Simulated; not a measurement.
# CH5LiSi at 2 levels of theory: results, times and hardware

CH5LiSi has 8 atoms, and is taken here as neutral and with spin multiplicity 1. A run at the CCSD(T)/def2-TZVPP level (162 basis functions) took 29 s, on 1 thread of an Arm Neoverse V1.

Neighbour distances include: Si–C 1.83 Å, Li–Si 2.56 Å, Li–C 1.99 Å, Si–H 1.49 to 1.56 Å. Single points, run with an electronic-structure code. Each one ran with 1 thread of an Arm Neoverse V1.
- PBE0 (def2-TZVPD, 142 functions; also forces): 4.2 s; energy −337.92979 hartree, HOMO–LUMO gap 4.29 eV, dipole 4.74 D
- CCSD(T) (def2-TZVPP, 162 functions; 6 frozen orbitals): 29 s; energy −337.57038 hartree, correlation energy −0.41348 hartree

No ratio is drawn from the two times, since the runs differ in settings.

The CCSD(T)/def2-TZVPP run was launched with `dft run input.yaml --threads 1 --pin off --max-ram 2610MiB --events-out events.jsonl --progress --plain --runs-dir runs`.

Times are wall-clock times, each measured once on a host shared with other jobs, which makes it rough. The program was a development build of December 2026, and later builds may differ in speed. Unless noted, its times include a search for a lower state from other starts. The results hold for the settings shown, and need not be converged.
